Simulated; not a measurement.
# CH6Al2O: results and run times by method

CH6Al2O (SMILES [CH3][AlH][O][AlH2]) has 10 atoms, and is taken here as neutral and with spin multiplicity 3, which need not be its ground state. A run at the PBE0/def2-TZVPD level (217 basis functions) finished in 21 s, on 2 threads of an Arm Neoverse V2. Every run below took under a minute.

Neighbour distances: Al–O 1.70 to 1.71 Å, Al–C 1.95 Å, Al–H 1.59 Å, C–H 1.10 Å. Single point, computed with an electronic-structure code. Settings: def2-TZVPD (217 functions); unrestricted. PBE0 took 21 s on 2 threads of an Arm Neoverse V2. Result: energy −601.40352 hartree.

Another geometry was used too. Neighbour distances: Al–O 1.68 to 1.70 Å, Al–C 1.98 Å, Al–H 1.53 to 1.54 Å, C–H 1.09 to 1.10 Å. Single point, run with an electronic-structure code. Settings: def2-SVP (94 functions); unrestricted; no search from other starts. r²SCAN-D4 took 3.9 s on 2 threads of an Arm Neoverse V2. Result: energy −601.35358 hartree.

The PBE0/def2-TZVPD run was launched with `dft run input.yaml --threads 2 --pin off --max-ram 4350MiB --events-out events.jsonl --progress --plain --runs-dir runs`.

Each time is the wall time of a single run on a host shared with other jobs, which makes it rough. The program was a development build of December 2026, and later builds may differ in speed. Unless noted, its times include a search for a lower state from other starts. The results hold for the settings shown, and need not be converged.
